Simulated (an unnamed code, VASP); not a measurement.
# K2MgH4 at 2 levels of theory: results, times and hardware

The system is a crystal of composition K2MgH4. A relaxation of cell and atoms at the r²SCAN+rVV10 level (7 atoms, 4×4×6 k mesh) finished in 33 min in VASP, with 1 MPI rank on an AMD EPYC (Zen 5).

Starting cell: 7 atoms, space group P-42m, edges of 6.626, 6.626 and 3.508 Å, angles of 90°, 22.01 Å³ per atom. Relaxation of cell and atoms, run with VASP 6.6.1. Settings: plane waves to 660 eV with PAW (H, K_sv, Mg); a 4×4×6 k mesh; no spin polarisation. r²SCAN+rVV10 took 33 min with 1 MPI rank on an AMD EPYC (Zen 5). Result: relaxed volume 22.11 Å³/atom, gap 2.72 eV.

The time of r²SCAN+rVV10 includes a first relaxation with PBE, which took 12 min.

Starting cell: 7 atoms, space group P1, edges of 6.566, 6.631 and 3.546 Å, angles of 90.2°, 89.7° and 89.5°, 22.05 Å³ per atom. Relaxation of cell and atoms, run with the unnamed code. Further output: fields on a grid. Settings: plane waves to 420 eV with PAW; a 4×4×6 k mesh; no spin polarisation; PBEsol. Result: relaxed volume 21.90 Å³/atom, gap 2.85 eV.

Each step of the r²SCAN+rVV10 run was launched with `mpirun -np 1 vasp_std > vasp.out`.

Each time is the wall time of a single run on a host shared with other jobs, which makes it rough. Gaps are read on the k mesh, which can miss the band edges. The results hold for the settings shown, and need not be converged.
